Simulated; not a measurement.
# Timings for La16O24Cl: PBE, HSE06 and more

The system is a supercell of composition La16O24Cl with a charge of −1 per cell. A run at the HSE06 level (41 atoms, 1×1×1 shifted k mesh) needed 2.2 min, on 8 threads of an Arm Neoverse V2, building on an earlier run. Every run below took under five minutes.

Cell: 41 atoms, edges of 7.881, 7.881 and 12.376 Å, angles of 90°, 90° and 120°, 16.24 Å³ per atom. Single points with forces, computed with an electronic-structure code. Settings: a 1×1×1 shifted k mesh; no spin polarisation. Each run used 8 threads of an Arm Neoverse V2.
- PBE (plane waves to 550 eV with PAW (an earlier set)): 12 s; gap 3.68 eV, largest force 0.015 eV/Å
- r²SCAN (plane waves to 500 eV with PAW (an earlier set)): 14 s; gap 4.06 eV, largest force 0.067 eV/Å
- HSE06 (plane waves to 420 eV with PAW (an earlier set); started from an earlier run; also populations and analysis of states): 2.2 min; gap 5.13 eV, largest force 0.162 eV/Å

No ratio to PBE is drawn for r²SCAN or HSE06, since the runs differ in settings.

The HSE06 run was launched with `dft run input.yaml --threads 8 --pin off --max-ram 19783MiB --backend cpu --events-out ev --progress --plain --runs-dir out`.

Times are wall-clock times, each measured once on a shared host, where other jobs can slow it. The program was a development build of December 2026, and later builds may differ in speed. Gaps lie between the cell's highest filled and lowest empty level on the k mesh. The 1×1×1 mesh is coarse, and a denser one would cost more. The results hold for the settings shown, and need not be converged.
